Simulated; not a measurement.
# CH7IN2OZr: results and run times by method

CH7IN2OZr has 13 atoms, and is taken here with a charge of −1 and with spin multiplicity 2. A run at the r²SCAN0/def2-TZVPD level (313 basis functions) finished in 39 s, on one NVIDIA H100 GPU and 2 threads of an AMD EPYC 7R13 (Zen 3).

Neighbour distances include: Zr–I 2.78 Å, Zr–O 1.90 Å, Zr–N 2.02 to 2.03 Å, C–O 1.39 Å. Single points with forces, run with an electronic-structure code. Settings: unrestricted; core potential.

| Method | Basis | Energy (hartree) | Wall time | Hardware |
| --- | --- | --- | --- | --- |
| PBEsol-D3(BJ) | def2-mTZVP (171 functions) | −570.48702 | 1.9 min | 2 threads, AMD EPYC 7R13 (Zen 3) |
| r²SCAN0 | def2-TZVPD (313 functions) | −572.02322 | 39 s | 1 × NVIDIA H100 + 2 threads, AMD EPYC 7R13 (Zen 3) |

No ratio is drawn from the two times, since the runs differ in hardware and settings. A busy host probably lengthened the run of r²SCAN0/def2-TZVPD.

The r²SCAN0/def2-TZVPD run was launched with `dft run in.yaml --threads 2 --pin off --events-out ev --progress --plain --max-ram 32768MiB --backend cuda --devices 0, --max-vram 18GiB`.

Each time is the wall time of a single run on a host shared with other jobs, which makes it rough. Other jobs may have used the GPU too. The times of the program are those of a development build of December 2026. Unless noted, its times include a search for a lower state from other starts. The results hold for the settings shown, and need not be converged.
